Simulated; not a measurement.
# MgLaCu2: results and run times by method

The system is a periodic cell of composition MgLaCu2. A run at the r²SCAN level (32 atoms, 3×3×2 shifted k mesh) took 13 s, on 8 threads of an Arm Neoverse V2.

Cell: 32 atoms, space group P6_3/mmc, edges of 8.810, 9.147 and 9.147 Å, angles of 120°, 90° and 90°, 19.95 Å³ per atom. Single point with forces, stress and fields on a grid, computed with an electronic-structure code. Settings: plane waves to 420 eV with PAW; a 3×3×3 k mesh; no spin polarisation. PBEsol took 16 s on 8 threads of an Intel Xeon Platinum 8259CL (Cascade Lake). Result: no gap, pressure 0.1 GPa.

Another cell: 32 atoms, space group P6_3/mmc, edges of 9.067, 9.067 and 9.411 Å, angles of 90°, 90° and 120°, 20.94 Å³ per atom. Single point with forces and stress, run with an electronic-structure code. Settings: plane waves to 500 eV with PAW; a 3×3×2 shifted k mesh; no spin polarisation. r²SCAN took 13 s on 8 threads of an Arm Neoverse V2. Result: no gap, pressure 0.0 GPa, largest force 0.010 eV/Å.

The r²SCAN run was launched with `dft run input.yaml --threads 8 --pin off --max-ram 14336MiB --backend cpu --events-out ev --progress --plain --runs-dir out`.

Each time is the wall time of a single run on a host shared with other jobs, which makes it rough. The times of the program are those of a development build of December 2026. Results belong to these settings; their convergence is not shown here.
